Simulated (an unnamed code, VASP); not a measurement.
# The cost of calculations on Ga2SbAs

The system is a crystal of composition Ga2SbAs. A run at the HSE06 level (4 atoms, 4×4×4 k mesh) finished in 60 s in the unnamed code, on 4 threads of an Arm Neoverse N1.

Cell: 4 atoms, space group R3m, edges of 7.236 Å, angles of 33.6°, 25.81 Å³ per atom. Single points with forces and stress, computed with the unnamed code. Settings: no spin polarisation.
- PBE (plane waves to 420 eV with PAW; 6×6×6 mesh; also fields on a grid): 6.5 s on 4 threads of an Arm Neoverse N1; no gap, pressure 2.3 GPa, largest force 0.058 eV/Å
- r²SCAN (plane waves to 500 eV with PAW; 6×6×6 mesh): 15 s on 2 threads of an Arm Neoverse V1; no gap, pressure 0.0 GPa, largest force 0.001 eV/Å
- HSE06 (plane waves to 420 eV with PAW; 4×4×4 mesh): 60 s on 4 threads of an Arm Neoverse N1; gap 0.09 eV, pressure 0.4 GPa, largest force 0.033 eV/Å

No ratio to PBE is drawn for r²SCAN or HSE06, since the runs differ in hardware or settings.

Starting cell: 4 atoms, space group R3m, edges of 4.203, 4.203 and 7.280 Å, angles of 73.2°, 73.2° and 60°, 26.25 Å³ per atom. Relaxations of cell and atoms, run with VASP 6.6.1. Settings: no spin polarisation. Each run used 1 MPI rank on an Intel Xeon.
- PBEsol (plane waves to 500 eV with PAW (As, Ga_d, Sb); 12×12×12 mesh): relaxed volume 25.65 Å³/atom, no gap
- r²SCAN (plane waves to 550 eV with PAW (As, Ga_d, Sb); 6×6×6 mesh): relaxed volume 25.86 Å³/atom, no gap

r²SCAN includes a first relaxation with PBE.

The HSE06 run was launched with `dft run input.yaml --threads 4 --pin off --max-ram 3686MiB --backend cpu --events-out ev --progress --plain --runs-dir out`.

Each time is the wall time of a single run on a shared host, where other jobs can slow it. The unnamed code was a development build of December 2026, and later builds may differ in speed. Gaps are read on the k mesh, which can miss the band edges. Results belong to these settings; their convergence is not shown here.
